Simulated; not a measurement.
# How long does CCSD(T) take for C3H11BOSi?

C3H11BOSi (SMILES BC[SiH2]COC) has 17 atoms, and is taken here as neutral and with spin multiplicity 1. A run at the CCSD(T)/def2-SVP level (143 basis functions) needed 86 s, on 2 threads of an Intel Xeon at 2.5 GHz (Skylake/Cascade Lake).

Neighbour distances include: Si–C 1.90 to 1.91 Å, C–O 1.40 to 1.41 Å, B–C 1.54 Å, Si–H 1.49 Å. Single points, run with an electronic-structure code. Hardware for each run: 2 threads of an Intel Xeon at 2.5 GHz (Skylake/Cascade Lake).
- MP2 (def2-TZVPP, 351 functions; 10 frozen orbitals): 49 s; energy −509.54430 hartree, correlation energy −0.99043 hartree
- CCSD(T) (def2-SVP, 143 functions; 10 frozen orbitals): 86 s; energy −509.10392 hartree, correlation energy −0.90172 hartree

No ratio is drawn from the two times, since the runs differ in settings.

Another geometry was used too. Neighbour distances include: Si–C 1.91 to 1.92 Å, C–O 1.40 to 1.41 Å, B–C 1.55 Å, Si–H 1.47 Å. Single point, run with an electronic-structure code. Settings: def2-SVP (143 functions); no search from other starts. r²SCAN-D4 took 11 s on 2 threads of an Intel Xeon at 2.5 GHz (Skylake/Cascade Lake). Result: energy −510.04690 hartree, HOMO–LUMO gap 4.37 eV.

The CCSD(T)/def2-SVP run was launched with `dft run input.yaml --threads 2 --pin off --max-ram 5220MiB --events-out events.jsonl --progress --plain --runs-dir runs`.

Each time is the wall time of a single run on a host shared with other jobs, which makes it rough. The program was a development build of December 2026, and later builds may differ in speed. Unless noted, its times include a search for a lower state from other starts. The results hold for the settings shown, and need not be converged.
